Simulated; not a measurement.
The cost of calculations on AlSi2H3F2

AlSi2H3F2 (SMILES [F][AlH-]([F])[Si+]=[SiH2]) has 8 atoms, and is taken here as neutral and with spin multiplicity 3, which need not be its ground state. A run at the r²SCAN-D4/def2-SVP level (97 basis functions) finished in 4.2 s, on 1 thread of an Intel Xeon 6975P-C (Granite Rapids). Every run below took under ten seconds.

Neighbour distances include: Si–Si 2.23 Å, Al–Si 2.50 Å, Al–F 1.66 Å, Si–H 1.48 Å. Single points, computed with an electronic-structure code. Settings: unrestricted. Each run used 1 thread of an Intel Xeon 6975P-C (Granite Rapids).

Method     Basis                    Energy (hartree)  Wall time  Notes
r²SCAN-D4  def2-SVP (97 functions)  −1022.34890       4.2 s      no search from other starts
HF         STO-3G (40 functions)    −1007.97508       0.44 s

No ratio is drawn from the two times, since the runs differ in settings.

The r²SCAN-D4/def2-SVP run was launched with:
    dft run input.yaml --threads 1 --pin off --max-ram 2610MiB --events-out events.jsonl --progress --plain --runs-dir runs

Each time is the wall time of a single run on a shared host, where other jobs can slow it. The times of the program are those of a development build of December 2026. Unless noted, its times include a search for a lower state from other starts. The results hold for the settings shown, and need not be converged.
